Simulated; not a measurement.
# What PBE and HSE06 cost for NiSi31

The system is a supercell of composition NiSi31 with a charge of +2 per cell. A run at the HSE06 level (32 atoms, 1×1×1 shifted k mesh) needed 13 s, on 8 threads of an Intel Xeon 6975P-C (Granite Rapids), building on an earlier run. Every run below took under a minute.

Cell: 32 atoms, edges of 9.474 Å, angles of 109.5°, 20.46 Å³ per atom. Single points with forces, run with an electronic-structure code. Settings: a 1×1×1 shifted k mesh; no spin polarisation. Each one ran with 8 threads of an Intel Xeon 6975P-C (Granite Rapids).
- PBE (plane waves to 550 eV with PAW (an earlier set)): 2.7 s; gap 0.99 eV, largest force 0.017 eV/Å
- r²SCAN (plane waves to 500 eV with PAW (an earlier set)): 3.4 s; gap 1.08 eV, largest force 0.025 eV/Å
- HSE06 (plane waves to 420 eV with PAW (an earlier set); started from an earlier run; also populations and analysis of states): 13 s; largest force 0.123 eV/Å

No ratio to PBE is drawn for r²SCAN or HSE06, since the runs differ in settings. At one k point in this cell, the results of HSE06 may be off.

The HSE06 run was launched with `dft run input.yaml --threads 8 --pin off --max-ram 18841MiB --backend cpu --events-out ev --progress --plain --runs-dir out`.

Each time is the wall time of a single run on a shared host, where other jobs can slow it. The program was a development build of December 2026, and later builds may differ in speed. Gaps lie between the cell's highest filled and lowest empty level on the k mesh. The 1×1×1 mesh is coarse, and a denser one would cost more. Results belong to these settings; their convergence is not shown here.
